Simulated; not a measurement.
# Timings for CH3OSi: PBE, CCSD(T) and more

CH3OSi has 6 atoms, and is taken here with a charge of +1 and with spin multiplicity 1. A run at the CCSD(T)/def2-TZVPP level (146 basis functions) took 9.0 s, on 2 threads of an Arm Neoverse V1.

Neighbour distances: Si–O 1.95 Å, C–O 1.14 Å, Si–H 1.47 Å. Single points, computed with an electronic-structure code. Settings: def2-TZVPP (146 functions). Hardware for each run: 2 threads of an Arm Neoverse V1.

| Method | Energy (hartree) | Correlation energy (hartree) | HOMO–LUMO gap (eV) | Wall time | Notes |
| --- | --- | --- | --- | --- | --- |
| PBE-D4 | −404.04498 | – | – | 0.95 s |  |
| r²SCAN-D4 | −404.23668 | – | – | 2.0 s |  |
| B3LYP-D4 | −404.36085 | – | – | 1.3 s |  |
| PBE0-D4 | −404.07483 | – | 9.01 | 1.2 s |  |
| ωB97M-V | −404.27809 | – | – | 4.4 s |  |
| CCSD(T) | −403.67979 | −0.50468 | – | 9.0 s | 7 frozen orbitals |

With matching settings and hardware, ωB97M-V took about 2.2 times as long as r²SCAN-D4, and CCSD(T) about 4.5 times.

The CCSD(T) run was launched with `dft run in.yaml --threads 2 --pin off --events-out ev --progress --plain --max-ram 4352MiB`.

Times are wall-clock times, each measured once on a shared host, where other jobs can slow it. The times of the program are those of a development build of December 2026. Unless noted, its times include a search for a lower state from other starts. The results hold for the settings shown, and need not be converged.
